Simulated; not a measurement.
# Timings for C4H10Si: BLYP, CCSD(T) and more

C4H10Si (SMILES CC=C[SiH2]C) has 15 atoms, and is taken here as neutral and with spin multiplicity 1. A run at the CCSD(T)/def2-TZVPP level (306 basis functions) took 11 min, on 4 threads of an Intel Xeon Platinum 8375C (Ice Lake).

Neighbour distances: Si–C 1.86 to 1.87 Å, C–C 1.33 to 1.49 Å, Si–H 1.49 Å, C–H 1.09 Å. Single points, run with an electronic-structure code. Each run used 4 threads of an Intel Xeon Platinum 8375C (Ice Lake).

| Method | Basis | Energy (hartree) | Correlation energy (hartree) | HOMO–LUMO gap (eV) | Dipole (D) | Wall time | Notes |
| --- | --- | --- | --- | --- | --- | --- | --- |
| BLYP-D4 | def2-TZVPP (306 functions) | −447.92127 | – | 5.19 | – | 2.7 s |  |
| revPBE-D4 | def2-TZVPP (306 functions) | −447.91877 | – | 5.23 | – | 2.8 s |  |
| B97M-V | def2-TZVPP (306 functions) | −447.92931 | – | 5.68 | – | 11 s |  |
| r²SCAN-D4 | def2-TZVPP (306 functions) | −447.86977 | – | 5.63 | 1.14 | 7.5 s | also forces |
| CAM-B3LYP-D4 | def2-TZVPP (306 functions) | −447.91590 | – | 9.74 | – | 4.8 s |  |
| HSE06-D4 | def2-TZVPP (306 functions) | −447.66437 | – | 6.52 | – | 4.7 s |  |
| PBE0-D4 | def2-TZVPP (306 functions) | −447.68193 | – | 7.30 | – | 5.5 s |  |
| B2PLYP | def2-TZVPP (306 functions) | −447.72071 | – | – | – | 9.5 s | 9 frozen orbitals |
| MP2 | def2-QZVPP (598 functions) | −447.16678 | −0.85782 | – | – | 45 s | 9 frozen orbitals |
| RPA@PBE | def2-TZVPP (306 functions) | −447.63871 | −1.39979 | – | – | 7.5 s | 9 frozen orbitals |
| CCSD(T) | def2-TZVPP (306 functions) | −447.19530 | −0.90274 | – | – | 11 min | 9 frozen orbitals |

At the same numerical settings on the same kind of machine, B2PLYP/def2-TZVPP took about 3.6 times as long as BLYP-D4/def2-TZVPP, RPA@PBE/def2-TZVPP about 2.8 times and CCSD(T)/def2-TZVPP about 240 times. No ratio to BLYP-D4/def2-TZVPP is drawn for r²SCAN-D4/def2-TZVPP, PBE0-D4/def2-TZVPP or MP2/def2-QZVPP, because of different settings or possibly different loads on the hosts.

The CCSD(T)/def2-TZVPP run was launched with `dft run in.yaml --threads 4 --pin off --events-out ev --progress --plain --max-ram 10444MiB`.

Times are wall-clock times, each measured once on a host shared with other jobs, which makes it rough. The program was a development build of December 2026, and later builds may differ in speed. Unless noted, its times include a search for a lower state from other starts. The results hold for the settings shown, and need not be converged.
